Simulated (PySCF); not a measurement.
# C5H7FOS: results and run times by method

C5H7FOS (SMILES C=CCOC(=S)CF) has 15 atoms, and is taken here as neutral and with spin multiplicity 1. An NMR calculation at the PBE0/pcSseg-1 level (178 basis functions) finished in 30 s in PySCF, on 1 thread of an Arm Neoverse V2.

Neighbour distances include: C–S 1.63 Å, C–F 1.36 Å, C–O 1.31 to 1.43 Å, C–C 1.32 to 1.51 Å. NMR calculations with field gradients, run with PySCF 2.14.0 (with in-house routines). Settings: pcSseg-1 (178 functions); density fitting. Each run used 1 thread of an Arm Neoverse V2.
- HCTH407 (also a triplet excitation): 34 s; mean C shielding 57.1 ppm, mean H shielding 26.01 ppm, HOMO–LUMO gap 3.24 eV
- PBE0 (also fields on a grid): 30 s; mean C shielding 54.8 ppm, mean H shielding 26.06 ppm, HOMO–LUMO gap 5.36 eV

No ratio is drawn from the two times, since the runs differ in settings.

Times are wall-clock times, each measured once on a shared host, where other jobs can slow it. The results hold for the settings shown, and need not be converged.
